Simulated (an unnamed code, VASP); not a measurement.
# The cost of calculations on LuFe4Al8

The system is a crystal of composition LuFe4Al8. A run at the r²SCAN level (13 atoms, 5×5×5 k mesh) took 73 min in VASP, with 1 MPI rank on an AMD EPYC (Zen 5).

Cell: 13 atoms, space group I4/mmm, edges of 6.665 Å, angles of 98.2°, 98.2° and 135.5°, 14.77 Å³ per atom. Single point with forces, stress and populations, computed with VASP 6.6.1. Settings: plane waves to 660 eV with PAW (Al, Fe, Lu); a 5×5×5 k mesh; spin-polarised. r²SCAN took 73 min with 1 MPI rank on an AMD EPYC (Zen 5). Result: no gap, pressure −2.7 GPa, largest force 0.368 eV/Å.

The time of r²SCAN includes a first step with PBE, which took 22 min.

Another cell: 13 atoms, space group I4/mmm, edges of 5.093, 6.729 and 6.729 Å, angles of 98.2°, 112.2° and 67.8°, 15.20 Å³ per atom. Single point with forces, stress, bands on a path, DOS, Bader charges, populations and fields on a grid, run with the unnamed code. Settings: plane waves to 420 eV with PAW; an 8×8×8 k mesh; no spin polarisation; started from an earlier run; PBE. Result: no gap, pressure −7.9 GPa, largest force 0.148 eV/Å.

Each step of the r²SCAN run was launched with `mpirun -np 1 vasp_std > vasp.out`.

Each time is the wall time of a single run on a shared host, where other jobs can slow it. Results belong to these settings; their convergence is not shown here.
